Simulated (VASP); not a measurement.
How long does r²SCAN take for FeO?

The system is a periodic cell of composition FeO. A run at the r²SCAN level (2 atoms, 13×13×13 k mesh) finished in 15 min in VASP, with 1 MPI rank on an AMD EPYC (Zen 5).

Cell: 2 atoms, edges of 3.070 Å, angles of 59.3°, 10.07 Å³ per atom. Single points with forces, stress, populations and field gradients, run with VASP 6.6.1. Settings: a 13×13×13 k mesh; spin-polarised.

Method  Basis                Gap (eV)  Pressure (GPa)  Net moment (μB)  Wall time  Hardware                      Notes
PBE+U   PAW (Fe, O), 520 eV  none      −1.3            4.00             97 s       1 MPI rank, Intel Xeon        U = 4 eV on Fe
r²SCAN  PAW (Fe, O), 580 eV  none      −7.2            4.00             15 min     1 MPI rank, AMD EPYC (Zen 5)

No ratio is drawn from the two times, since the runs differ in hardware and settings. The time of r²SCAN includes a first step with PBE, which took 2.2 min.

Each step of the r²SCAN run was launched with:
    mpirun -np 1 vasp_std > vasp.out

Each time is the wall time of a single run on a host shared with other jobs, which makes it rough. Results belong to these settings; their convergence is not shown here.
